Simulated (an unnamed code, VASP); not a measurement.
# Ga15AlAs15: results and run times by method

The system is a supercell of composition Ga15AlAs15. A run at the PBE0 level (31 atoms, 1×1×1 k mesh) finished in 9.6 min in VASP, on one NVIDIA H100 GPU and 4 MPI ranks on an AMD EPYC 7R13 (Zen 3).

Cell: 31 atoms, edges of 9.812 Å, angles of 109.5°, 23.46 Å³ per atom. Single points with forces, stress and populations, computed with VASP 6.6.1. Settings: plane waves to 400 eV with PAW (Al, As, Ga_d); a 1×1×1 k mesh; spin-polarised; total moment held.

| Method | Pressure (GPa) | Largest force (eV/Å) | Net moment (μB) | Wall time | Hardware | Notes |
| --- | --- | --- | --- | --- | --- | --- |
| PBE | −0.1 | 0.045 | 1.00 | 4.2 min | 1 MPI rank, AMD EPYC (Zen 5) |  |
| PBE0 | −3.1 | 0.195 | 1.00 | 9.6 min | 1 × NVIDIA H100 + 4 MPI ranks, AMD EPYC 7R13 (Zen 3) | PRECFOCK = Fast |

No ratio is drawn from the two times, since the runs differ in hardware and settings. The time of PBE0 includes a first step with PBE, which took 2.8 min.

Cell: 31 atoms, edges of 9.812 Å, angles of 109.5°, 23.46 Å³ per atom. Its atoms' positions may differ from those above. Single points with forces, run with the unnamed code. Settings: spin-polarised; total moment held. Each one ran with one NVIDIA H100 GPU and 2 threads of an AMD EPYC 7R13 (Zen 3).

| Method | Basis | k mesh | Gap (eV) | Largest force (eV/Å) | Net moment (μB) |
| --- | --- | --- | --- | --- | --- |
| PBE | PAW (an earlier set), 420 eV | 2×2×2 shifted | none | 0.124 | 1.00 |
| r²SCAN | PAW (an earlier set), 500 eV | 1×1×1 shifted | 0.46 | 0.264 | 1.00 |

Each step of the PBE0 run was launched with `mpirun -np 4 vasp_gam > vasp.out`.

Times are wall-clock times, each measured once on a host shared with other jobs, which makes it rough. Other jobs may have used the GPU too. Gaps lie between the cell's highest filled and lowest empty level on the k mesh. The 1×1×1 mesh is coarse, and a denser one would cost more. The results hold for the settings shown, and need not be converged.
